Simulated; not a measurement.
# What PBEsol and HSE06 cost for Mg32PS31

The system is a supercell of composition Mg32PS31 with a charge of −1 per cell. A run at the HSE06 level (64 atoms, 1×1×1 shifted k mesh) took 13 s, on one NVIDIA GB200 GPU and 8 threads of an Arm Neoverse V2. Every run below took under a minute.

Cell: 64 atoms, edges of 10.364 Å, angles of 90°, 17.39 Å³ per atom. Single point with forces, populations and analysis of states, computed with an electronic-structure code. Settings: plane waves to 420 eV with PAW; a 1×1×1 shifted k mesh; no spin polarisation; symmetry off. HSE06 took 13 s on one NVIDIA GB200 GPU and 8 threads of an Arm Neoverse V2. Result: gap 3.87 eV, largest force 0.035 eV/Å.

Starting cell: 64 atoms, edges of 10.364 Å, angles of 90°, 17.39 Å³ per atom. Its atoms' positions may differ from those above. Relaxation of the atoms, run with an electronic-structure code. Further output: populations. Settings: plane waves to 420 eV with PAW; a 1×1×1 shifted k mesh; no spin polarisation; symmetry off. PBEsol took 2.9 s on one NVIDIA GB200 GPU and 8 threads of an Arm Neoverse V2. Result: gap 2.84 eV.

The HSE06 run was launched with `dft run in.yaml --threads 8 --pin off --max-ram 118750MiB --runs-dir r --events-out ev --progress --plain --backend cuda --devices 0, --max-vram 170GiB`.

Each time is the wall time of a single run on a shared host, where other jobs can slow it. Other jobs may have used the GPU too. The program was a development build of December 2026, and later builds may differ in speed. Gaps lie between the cell's highest filled and lowest empty level on the k mesh. The results hold for the settings shown, and need not be converged.
